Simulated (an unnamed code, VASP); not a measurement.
Timings for In4Bi3P: PBE, HSE06 and more

The system is a crystal of composition In4Bi3P. A run at the HSE06 level (8 atoms, 2×2×2 k mesh) needed 24 s in the unnamed code, on one NVIDIA H100 GPU and 2 threads of an AMD EPYC 7R13 (Zen 3).

Cell: 8 atoms, space group P-43m, edges of 6.541 Å, angles of 90°, 34.98 Å³ per atom. Single points with forces, stress and bands on a path, run with the unnamed code. Settings: no spin polarisation.

Method  Basis        k mesh  Gap (eV)  Pressure (GPa)  Largest force (eV/Å)  Wall time  Hardware                                            Notes
PBE     PAW, 420 eV  4×4×4   none      1.5             0.069                 19 s       2 threads, AMD EPYC 7R13 (Zen 3)
r²SCAN  PAW, 500 eV  4×4×4   none      0.0             0.007                 12 s       2 threads, AMD EPYC 7R13 (Zen 3)                    also fields on a grid
HSE06   PAW, 420 eV  2×2×2   none      0.4             0.006                 24 s       1 × NVIDIA H100 + 2 threads, AMD EPYC 7R13 (Zen 3)

No ratio to PBE is drawn for r²SCAN or HSE06, since the runs differ in hardware or settings.

Starting cell: 8 atoms, space group P-43m, edges of 6.626 Å, angles of 90°, 36.36 Å³ per atom. Relaxation of cell and atoms, run with VASP 6.6.1. Settings: plane waves to 550 eV with PAW (Bi_d, In_d, P); a 4×4×4 k mesh; no spin polarisation; r²SCAN. Result: relaxed volume 34.91 Å³/atom, no gap.

r²SCAN includes a first relaxation with PBE.

Each step of the r²SCAN (VASP) run was launched with:
    mpirun -np 1 vasp_std > vasp.out

Each time is the wall time of a single run on a shared host, where other jobs can slow it. Other jobs may have used the GPU too. The unnamed code was a development build of December 2026, and later builds may differ in speed. The 2×2×2 mesh is coarse, and a denser one would cost more. Results belong to these settings; their convergence is not shown here.
